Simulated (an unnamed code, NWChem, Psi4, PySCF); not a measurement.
Timings for CH3I: PBE, full CI and more

CH3I (SMILES CI) has 5 atoms, and is taken here as neutral and with spin multiplicity 3, which need not be its ground state. A run at the full CI/STO-3G level (35 basis functions) took 8.7 s in the unnamed code, on 1 thread of an Arm Neoverse V1.

Neighbour distances: C–I 2.13 Å, C–H 1.09 Å. Single points, run with the unnamed code. Settings: unrestricted. Each one ran with 1 thread of an Arm Neoverse V1.

Method    Basis                     Energy (hartree)  Correlation energy (hartree)  Wall time  Notes
PBE       def2-SVPD (79 functions)  −337.34421        –                             75 s       core potential
revPBE    def2-SVPD (79 functions)  −337.44798        –                             66 s       core potential
HF        def2-SVPD (79 functions)  −336.07787        –                             28 s       core potential
B3LYP     def2-SVPD (79 functions)  −337.51144        –                             71 s       core potential
HSE06     def2-SVPD (79 functions)  −337.37269        –                             1.9 min    core potential
PBE0      def2-SVPD (79 functions)  −337.37671        –                             47 s       core potential
PBE-QIDH  def2-SVPD (79 functions)  −337.07289        –                             1.7 min    5 frozen orbitals; core potential
MP2       def2-SVPD (79 functions)  −336.34755        −0.26968                      26 s       5 frozen orbitals; core potential
RPA@PBE   def2-SVPD (79 functions)  −336.52802        −0.47363                      1.7 min    5 frozen orbitals; core potential
CCSD(T)   def2-SVPD (79 functions)  −336.38567        −0.30779                      56 s       5 frozen orbitals; core potential
CCSDT     STO-3G (35 functions)     −6889.68219       −0.06386                      5.7 s      19 frozen orbitals
CCSDT(Q)  STO-3G (35 functions)     −6889.68221       −0.06388                      9.9 s      19 frozen orbitals
full CI   STO-3G (35 functions)     −6889.68221       –                             8.7 s      19 frozen orbitals

No ratio to PBE/def2-SVPD is drawn for the higher levels, because of different settings or searches for a lower state. MP2/def2-SVPD gives 88 % of the correlation energy of CCSD(T)/def2-SVPD.

The geometry is the same as above. Single points, computed with Psi4 1.11. Settings: def2-SVPD (79 functions); unrestricted; core potential.

Method      Energy (hartree)  Correlation energy (hartree)  Dipole (D)  Hardware                                               Notes
PBE         −337.34421        –                             0.88        1 thread, Intel Xeon Platinum 8488C (Sapphire Rapids)
M06-L       −337.57405        –                             0.88        1 thread, Intel Xeon Platinum 8488C (Sapphire Rapids)
HF          −336.07787        –                             0.74        1 thread, Intel Xeon 6975P-C (Granite Rapids)          also forces
ωB97M-V     −337.35814        –                             0.52        1 thread, AMD EPYC 7R43 (Zen 3)
DSD-PBEP86  −336.83224        –                             –           1 thread, Intel Xeon Platinum 8259CL (Cascade Lake)    5 frozen orbitals; density fitting for correlation
MP2         −336.34755        −0.26968                      –           1 thread, Intel Xeon 6975P-C (Granite Rapids)          5 frozen orbitals
MP3         −336.37198        −0.29411                      –           1 thread, Intel Xeon Platinum 8259CL (Cascade Lake)    5 frozen orbitals
CCSD        −336.37693        −0.29906                      –           1 thread, Intel Xeon 6975P-C (Granite Rapids)          5 frozen orbitals

MP2 gives 90 % of the correlation energy of CCSD.

The geometry is the same as above. Single points, computed with PySCF 2.14.0. Settings: def2-SVPD (79 functions); unrestricted; core potential.

Method   Energy (hartree)  Correlation energy (hartree)  Dipole (D)  Hardware                   Notes
revPBE   −337.44798        –                             0.89        1 thread, Arm Neoverse V1
r²SCAN   −337.50246        –                             0.94        1 thread, Arm Neoverse V1
PBE0     −337.37671        –                             0.73        1 thread, Arm Neoverse V1
B2PLYP   −337.08208        –                             –           1 thread, Arm Neoverse V2  5 frozen orbitals
CCSD(T)  −336.38567        −0.30779                      –           1 thread, Arm Neoverse V1  5 frozen orbitals

The geometry is the same as above. Single points, computed with NWChem 7.3.0. Settings: def2-SVPD (79 functions); unrestricted; core potential. Hardware for each run: 1 thread of an Intel Xeon 6975P-C (Granite Rapids).

Method  Energy (hartree)  Correlation energy (hartree)  Dipole (D)  Notes
SVWN5   −336.60995        –                             0.97
HF      −336.07787        –                             0.74
B3LYP   −337.51144        –                             –
MP2     −336.34755        −0.26968                      –           5 frozen orbitals

The full CI/STO-3G run was launched with:
    dft run run.yaml --threads 1 --pin off --max-ram 3480MiB --events-out events.jsonl --progress --plain --runs-dir runs

Each time is the wall time of a single run on a host shared with other jobs, which makes it rough. The unnamed code was a development build of December 2026, and later builds may differ in speed. Unless noted, its times include a search for a lower state from other starts. The results hold for the settings shown, and need not be converged.
